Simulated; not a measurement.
# LuZrRu2 at 2 levels of theory: results, times and hardware

The system is a crystal of composition LuZrRu2. A relaxation of cell and atoms at the r²SCAN level (4 atoms, 12×12×12 k mesh) took 2.5 min, on 1 thread of an Arm Neoverse V2.

Starting cell: 4 atoms, space group Fm-3m, edges of 4.672 Å, angles of 60°, 18.02 Å³ per atom. Relaxations of cell and atoms, computed with an electronic-structure code. Settings: a 12×12×12 k mesh; no spin polarisation.
- PBE (plane waves to 420 eV with PAW): 84 s on 1 thread of an Arm Neoverse V1; relaxed volume 17.93 Å³/atom, no gap
- r²SCAN (plane waves to 500 eV with PAW): 2.5 min on 1 thread of an Arm Neoverse V2; relaxed volume 17.64 Å³/atom, no gap

No ratio is drawn from the two times, since the runs differ in hardware and settings.

The r²SCAN run was launched with `dft run input.yaml --threads 1 --pin off --max-ram 2560MiB --backend cpu --events-out ev --progress --plain --runs-dir out`.

Times are wall-clock times, each measured once on a host shared with other jobs, which makes it rough. The program was a development build of December 2026, and later builds may differ in speed. The results hold for the settings shown, and need not be converged.
